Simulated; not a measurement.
# The cost of calculations on GaP2

GaP2 has 3 atoms, and is taken here as neutral and with spin multiplicity 6, which need not be its ground state. A run at the CCSDT(Q)/cc-pVDZ level (63 basis functions) took 3.9 min, on 1 thread of an Intel Xeon at 2.5 GHz. Every run below took under five minutes.

Neighbour distances: Ga–P 2.20 Å. Single points, computed with an electronic-structure code. Settings: cc-pVDZ (63 functions). Hardware for each run: 1 thread of an Intel Xeon at 2.5 GHz.

| Method | Energy (hartree) | Correlation energy (hartree) | Wall time | Notes |
| --- | --- | --- | --- | --- |
| PBE | −2606.72654 | – | 43 s | unrestricted |
| HF | −2604.57732 | – | 22 s | unrestricted |
| B3LYP | −2607.41160 | – | 53 s | unrestricted |
| BHLYP | −2607.30894 | – | 28 s | unrestricted |
| r²SCAN0 | −2607.24220 | – | 87 s | unrestricted |
| B2PLYP | −2606.64915 | – | 47 s | 24 frozen orbitals; unrestricted |
| RPA@PBE | −2604.91913 | −0.38956 | 67 s | 24 frozen orbitals; unrestricted |
| CCSD(T) | −2604.81052 | −0.24400 | 2.1 min | 24 frozen orbitals; restricted open-shell; also forces |
| CCSDT(Q) | −2604.81297 | −0.23565 | 3.9 min | 24 frozen orbitals; unrestricted |

No ratio to PBE is drawn for the higher levels, because of different settings or searches for a lower state. A busy host probably lengthened the run of B3LYP.

The CCSDT(Q) run was launched with `dft run in.yaml --threads 1 --pin off --events-out ev --progress --plain --max-ram 2393MiB`.

Times are wall-clock times, each measured once on a host shared with other jobs, which makes it rough. The program was a development build of December 2026, and later builds may differ in speed. Unless noted, its times include a search for a lower state from other starts. The results hold for the settings shown, and need not be converged.
